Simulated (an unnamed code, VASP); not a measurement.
# How long does HSE06 take for SrMnO3?

The system is a crystal of composition SrMnO3. A run at the HSE06 level (5 atoms, 3×3×3 k mesh) needed 15 min in VASP, with 1 MPI rank on an AMD EPYC (Zen 5).

Cell: 5 atoms, space group Pm-3m, edges of 3.797 Å, angles of 90°, 10.95 Å³ per atom. Single points with forces and stress, run with the unnamed code. Settings: an 8×8×8 k mesh.
- PBE (plane waves to 420 eV with PAW; no spin polarisation): no gap, pressure 0.0 GPa
- r²SCAN (plane waves to 500 eV with PAW; spin-polarised; also populations): no gap, pressure 0.7 GPa, net moment 3.06 μB

Starting cell: 10 atoms, space group Pm-3m, edges of 5.401 Å, angles of 60°, 11.14 Å³ per atom. Relaxation of cell and atoms, computed with VASP 6.6.1. Further output: populations. Settings: plane waves to 660 eV with PAW (Mn_pv, O, Sr_sv); a 5×5×5 k mesh; spin-polarised. r²SCAN+U (U = 2.31 eV on Mn) took 29 min with 1 MPI rank on an AMD EPYC (Zen 5). Result: relaxed volume 11.04 Å³/atom, gap 0.70 eV.

The time of r²SCAN+U includes a first relaxation with PBE, which took 7.4 min.

Another cell: 5 atoms, space group Pm-3m, edges of 4.029 Å, angles of 90°, 13.08 Å³ per atom. Single point with populations and fields on a grid, run with VASP 6.6.1. Settings: plane waves to 520 eV with PAW (Mn_pv, O, Sr_sv); a 3×3×3 k mesh; spin-polarised. HSE06 took 15 min with 1 MPI rank on an AMD EPYC (Zen 5). Result: no gap, pressure 23.1 GPa, net moment 5.00 μB.

The time of HSE06 includes a first step with PBE, which took 14 s.

Each step of the HSE06 run was launched with `mpirun -np 1 vasp_std > vasp.out`.

Each time is the wall time of a single run on a shared host, where other jobs can slow it. Gaps are read on the k mesh, which can miss the band edges. The 3×3×3 mesh is coarse, and a denser one would cost more. The results hold for the settings shown, and need not be converged.
